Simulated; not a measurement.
# Timings for TiSn3O8: PBEsol and HSE06

The system is a periodic cell of composition TiSn3O8. A run at the HSE06 level (72 atoms, 1×1×1 shifted k mesh) took 44 s, on one NVIDIA H100 GPU and 4 threads of an AMD EPYC 7R13 (Zen 3). Every run below took under a minute.

Cell: 72 atoms, space group Cm, edges of 9.464, 9.464 and 9.471 Å, angles of 90°, 11.78 Å³ per atom. Single point with forces, populations, fields on a grid and analysis of states, computed with an electronic-structure code. Settings: plane waves to 420 eV with PAW; a 1×1×1 shifted k mesh; no spin polarisation; symmetry off. HSE06 took 44 s on one NVIDIA H100 GPU and 4 threads of an AMD EPYC 7R13 (Zen 3). Result: gap 4.27 eV, largest force 0.190 eV/Å.

Starting cell: 72 atoms, edges of 9.449, 9.449 and 9.431 Å, angles of 90°, 11.70 Å³ per atom. Relaxation of the atoms and part of the cell, run with an electronic-structure code. Further output: populations. Settings: plane waves to 420 eV with PAW; a 1×1×1 shifted k mesh; no spin polarisation; symmetry off. PBEsol took 28 s on one NVIDIA H100 GPU and 4 threads of an AMD EPYC 7R13 (Zen 3). Result: relaxed volume 11.78 Å³/atom, gap 2.53 eV.

The HSE06 run was launched with `dft run in.yaml --threads 4 --pin off --max-ram 61750MiB --runs-dir r --events-out ev --progress --plain --backend cuda --devices 0, --max-vram 37GiB`.

Each time is the wall time of a single run on a host shared with other jobs, which makes it rough. Other jobs may have used the GPU too. The times of the program are those of a development build of December 2026. Gaps are read on the k mesh, which can miss the band edges. Results belong to these settings; their convergence is not shown here.
